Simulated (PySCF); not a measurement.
How long does HSE06 take for C5H12N3?

C5H12N3 (SMILES Cn1ccc[n+]1C.N) has 20 atoms, and is taken here with a charge of +1 and with spin multiplicity 1. A run at the HSE06/def2-SVP level (172 basis functions) took 29 s in PySCF, on 1 thread of an Arm Neoverse V1.

Neighbour distances include: N–N 1.34 Å, C–N 1.34 to 1.45 Å, C–C 1.39 Å, N–H 1.02 Å. No bond of normal length joins C5H9N2 and NH3, which come within 2.29 Å. Single points, run with PySCF 2.14.0 (with in-house routines). Settings: density fitting. Each one ran with 1 thread of an Arm Neoverse V1.

Method        Basis                        Energy (hartree)  HOMO–LUMO gap (eV)  Wall time
HSE06         def2-SVP (172 functions)     −361.11419        5.66                29 s
ωB97X-D3(BJ)  ma-def2-SVP (204 functions)  −361.67784        11.11               16 s

No cost ratio is given, since the runs differ in settings.

Times are wall-clock times, each measured once on a shared host, where other jobs can slow it. The results hold for the settings shown, and need not be converged.
